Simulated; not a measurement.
# Timings for Sn3H8O10: PBE, PBE0 and more

Sn3H8O10 has 21 atoms, and is taken here as neutral and with spin multiplicity 1. A run at the PBE0-D4/def2-TZVP level (508 basis functions) took 48 s, on 4 threads of an Arm Neoverse V1, building on an earlier run. Every run below took under a minute.

Neighbour distances: Sn–O 2.00 to 2.26 Å, O–O 1.42 to 1.45 Å, Sn–H 1.69 to 1.71 Å, O–H 0.97 to 1.01 Å. No bond of normal length joins Sn2H7O4 and SnHO6, which come within 1.63 Å. Single points, run with an electronic-structure code. Settings: def2-TZVP (508 functions); no search from other starts; core potential; started from an earlier run. Each one ran with 4 threads of an Arm Neoverse V1.

| Method | Energy (hartree) | HOMO–LUMO gap (eV) | Dipole (D) | Wall time | Notes |
| --- | --- | --- | --- | --- | --- |
| PBE-D4 | −1399.37156 | 2.68 | 2.96 | 19 s | also forces |
| r²SCAN-D4 | −1399.99888 | 3.18 | – | 31 s |  |
| PBE0-D4 | −1399.32132 | 5.17 | – | 48 s |  |

No ratio to PBE-D4 is drawn for r²SCAN-D4 or PBE0-D4, since the runs differ in settings.

The PBE0-D4 run was launched with `dft run in.yaml --threads 4 --pin off --events-out ev --progress --plain --max-ram 6963MiB`.

Each time is the wall time of a single run on a shared host, where other jobs can slow it. The program was a development build of December 2026, and later builds may differ in speed. Results belong to these settings; their convergence is not shown here.
